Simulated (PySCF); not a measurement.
C2H4NS: results and run times by method

C2H4NS (SMILES NC1=[S+]C1) has 8 atoms, and is taken here with a charge of +1 and with spin multiplicity 1. A run at the PBE0-D3(BJ)/def2-TZVP level (154 basis functions) took 4.2 s in PySCF, on 1 thread of an Arm Neoverse V1.

Neighbour distances include: C–S 1.66 to 1.87 Å, C–N 1.29 Å, C–C 1.45 Å, N–H 1.02 Å. Single points, run with PySCF 2.14.0 (with in-house routines). Settings: def2-TZVP (154 functions); density fitting. Each one ran with 1 thread of an Arm Neoverse V1.

Method       Energy (hartree)  HOMO–LUMO gap (eV)  Wall time
BLYP-D3(BJ)  −531.29642        4.13                9.0 s
M06-L        −531.31542        4.60                17 s
PBE0-D3(BJ)  −531.04111        6.27                4.2 s

With matching settings and hardware, PBE0-D3(BJ) took about 0.47 times as long as BLYP-D3(BJ). A ratio under one can come from fewer iterations or a quieter host. No ratio to BLYP-D3(BJ) is drawn for M06-L, since the runs differ in settings.

Times are wall-clock times, each measured once on a host shared with other jobs, which makes it rough. Results belong to these settings; their convergence is not shown here.
